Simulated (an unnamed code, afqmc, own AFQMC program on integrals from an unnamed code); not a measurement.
How long does CCSD(T) take for Si2H5?

Si2H5 has 7 atoms, and is taken here as neutral and with spin multiplicity 2. A run at the CCSD(T)/def2-QZVPP level (290 basis functions) needed 28 s in the unnamed code, on one NVIDIA H100 GPU and 1 thread of an AMD EPYC 7R13 (Zen 3).

Neighbour distances: Si–H 1.48 to 1.64 Å. The geometry need not be a minimum. Single points, computed with the unnamed code.

Method         Basis                       Energy (hartree)  Correlation energy (hartree)  Wall time  Hardware                                            Notes
BLYP           cc-pVDZ (61 functions)      −581.83537        –                             2.6 s      1 thread, AMD EPYC 7R13 (Zen 3)                     unrestricted
PBE            cc-pVDZ (61 functions)      −581.53953        –                             2.6 s      1 thread, AMD EPYC 7R13 (Zen 3)                     unrestricted
r²SCAN         cc-pVDZ (61 functions)      −581.79192        –                             10 s       1 thread, AMD EPYC 7R13 (Zen 3)                     unrestricted
HF             cc-pVDZ (61 functions)      −580.64973        –                             1.8 s      1 thread, AMD EPYC 7R13 (Zen 3)                     unrestricted
B3LYP          cc-pVDZ (61 functions)      −581.89970        –                             2.0 s      1 thread, AMD EPYC 7R13 (Zen 3)                     unrestricted
PBE0           cc-pVDZ (61 functions)      −581.60046        –                             2.2 s      1 thread, AMD EPYC 7R13 (Zen 3)                     unrestricted
ωB97M-V        cc-pVDZ (61 functions)      −581.78077        –                             8.5 s      1 thread, AMD EPYC 7R13 (Zen 3)                     unrestricted
B2PLYP         cc-pVDZ (61 functions)      −581.58509        –                             2.6 s      1 thread, AMD EPYC 7R13 (Zen 3)                     10 frozen orbitals; unrestricted
RPA@PBE        cc-pVDZ (61 functions)      −581.04851        −0.42500                      4.4 s      1 thread, AMD EPYC 7R13 (Zen 3)                     10 frozen orbitals; unrestricted
MRCISD+Q(3,3)  cc-pVDZ (61 functions)      −580.90117        –                             2.6 s      1 × NVIDIA H100 + 2 threads, AMD EPYC 7R13 (Zen 3)  frozen core; restricted open-shell
CCSD(T)        cc-pVDZ (61 functions)      −580.90187        −0.25213                      7.0 s      1 thread, AMD EPYC 7R13 (Zen 3)                     10 frozen orbitals; unrestricted
CCSD(T)        def2-QZVPP (290 functions)  −581.00219        −0.31268                      28 s       1 × NVIDIA H100 + 1 thread, AMD EPYC 7R13 (Zen 3)   10 frozen orbitals; unrestricted
CCSDT(Q)       cc-pVDZ (61 functions)      −580.90355        −0.25381                      13 s       1 × NVIDIA H100 + 1 thread, AMD EPYC 7R13 (Zen 3)   10 frozen orbitals; unrestricted

No ratio to PBE/cc-pVDZ is drawn for the higher levels, because of different hardware or settings or searches for a lower state. CCSDT(Q)/cc-pVDZ lies 1.68 millihartree below CCSD(T)/cc-pVDZ. A busy host probably lengthened several of these runs.

The geometry is the same as above. Single point, computed with afqmc (an in-house AFQMC program). Settings: cc-pVDZ (61 functions); unrestricted; 13 correlated electrons; integrals made beforehand. AFQMC/CISD (phaseless, with the CISD trial state; statistical error 0.12 millihartree) result: energy −580.90332 hartree.

The CCSD(T)/def2-QZVPP run was launched with:
    dft run in.yaml --threads 1 --pin off --events-out ev --progress --plain --max-ram 16896MiB --backend cuda --devices 0, --max-vram 18GiB

Times are wall-clock times, each measured once on a shared host, where other jobs can slow it. Other jobs may have used the GPU too. The unnamed code was a development build of December 2026, and later builds may differ in speed. Unless noted, its times include a search for a lower state from other starts. Results belong to these settings; their convergence is not shown here.
